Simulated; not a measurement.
# B3As2N at 4 levels of theory: results, times and hardware

The system is a crystal of composition B3As2N. A run at the HSE06 level (6 atoms, 6×6×6 k mesh) finished in 2.1 min, on 4 threads of an Arm Neoverse V2. Every run below took under five minutes.

Cell: 6 atoms, space group I-4m2, edges of 7.003 Å, angles of 154.1°, 154.1° and 37°, 10.92 Å³ per atom. Single points with forces, stress and bands on a path, run with an electronic-structure code. Settings: no spin polarisation. Hardware for each run: 4 threads of an Arm Neoverse V2.

| Method | Basis | k mesh | Gap (eV) | Pressure (GPa) | Largest force (eV/Å) | Wall time | Notes |
| --- | --- | --- | --- | --- | --- | --- | --- |
| PBE | PAW, 420 eV | 12×12×12 | 0.18 | 2.4 | 0.220 | 8.4 s |  |
| r²SCAN | PAW, 500 eV | 12×12×12 | 0.38 | 0.0 | 0.002 | 16 s |  |
| HSE06 | PAW, 420 eV | 6×6×6 | 0.92 | −1.9 | 0.186 | 2.1 min | also fields on a grid |
| PBE0 | PAW, 420 eV | 6×6×6 | 1.61 | −1.9 | 0.174 | 2.2 min |  |

No ratio to PBE is drawn for r²SCAN, HSE06 or PBE0, since the runs differ in settings.

Starting cell: 6 atoms, space group I-4m2, edges of 7.042 Å, angles of 154.1°, 154.1° and 36.9°, 11.06 Å³ per atom. Relaxation of cell and atoms, run with an electronic-structure code. Further output: fields on a grid. Settings: plane waves to 500 eV with PAW; a 10×10×10 k mesh; no spin polarisation. r²SCAN took 57 s on 4 threads of an Arm Neoverse V2. Result: relaxed volume 10.92 Å³/atom, gap 0.38 eV.

The HSE06 run was launched with `dft run input.yaml --threads 4 --pin off --max-ram 6451MiB --backend cpu --events-out ev --progress --plain --runs-dir out`.

Each time is the wall time of a single run on a host shared with other jobs, which makes it rough. The program was a development build of December 2026, and later builds may differ in speed. Gaps are read on the k mesh, which can miss the band edges. Results belong to these settings; their convergence is not shown here.
